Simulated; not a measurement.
# CH3GeLiSn at 2 levels of theory: results, times and hardware

CH3GeLiSn (SMILES [CH3][Ge]1=[Sn+][Li-]1) has 7 atoms, and is taken here as neutral and with spin multiplicity 3, which need not be its ground state. A run at the PBE0/def2-TZVPD level (191 basis functions) took 73 s, on 2 threads of an Arm Neoverse V1.

Neighbour distances include: Sn–Ge 2.41 Å, Li–Sn 2.77 Å, Ge–C 2.00 Å, Li–Ge 2.66 Å. Single point, run with an electronic-structure code. Settings: def2-TZVPD (191 functions); unrestricted; core potential. PBE0 took 73 s on 2 threads of an Arm Neoverse V1. Result: energy −2338.39613 hartree.

Another geometry was used too. Neighbour distances include: Sn–Ge 2.35 Å, Li–Sn 2.69 Å, Ge–C 2.04 Å, Li–Ge 2.58 Å. Single point, run with an electronic-structure code. Settings: def2-SVP (96 functions); unrestricted; no search from other starts; core potential. r²SCAN-D4 took 7.5 s on 2 threads of an Arm Neoverse V1. Result: energy −2338.44329 hartree.

The PBE0/def2-TZVPD run was launched with `dft run input.yaml --threads 2 --pin off --max-ram 4350MiB --events-out events.jsonl --progress --plain --runs-dir runs`.

Times are wall-clock times, each measured once on a host shared with other jobs, which makes it rough. The program was a development build of December 2026, and later builds may differ in speed. Unless noted, its times include a search for a lower state from other starts. Results belong to these settings; their convergence is not shown here.
